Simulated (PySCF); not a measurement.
The cost of calculations on C2H9BOSi

C2H9BOSi (SMILES CBOC[SiH3]) has 14 atoms, and is taken here as neutral and with spin multiplicity 1. An NMR calculation at the B3LYP/pcSseg-1 level (137 basis functions) took 9.1 s in PySCF, on 1 thread of an Arm Neoverse V2. Every run below took under a minute.

Neighbour distances include: Si–C 1.90 Å, C–O 1.41 Å, B–O 1.35 Å, B–C 1.57 Å. NMR calculations, computed with PySCF 2.14.0 (with in-house routines). Settings: pcSseg-1 (137 functions); density fitting. Hardware for each run: 1 thread of an Arm Neoverse V2.

Method   Mean C shielding (ppm)  Mean H shielding (ppm)  HOMO–LUMO gap (eV)  Wall time
OPBE     157.2                   28.22                   6.05                14 s
PBE      151.1                   28.18                   5.91                14 s
B3LYP    150.8                   28.49                   7.90                9.1 s
PBE0     156.4                   28.33                   8.35                14 s
ωB97X-D  156.9                   28.50                   12.13               15 s

With matching settings and hardware, B3LYP took about 0.66 times as long as PBE. A ratio under one can come from fewer iterations or a quieter host. No ratio to PBE is drawn for PBE0 or ωB97X-D, because of possibly different loads on the hosts.

Times are wall-clock times, each measured once on a shared host, where other jobs can slow it. The results hold for the settings shown, and need not be converged.
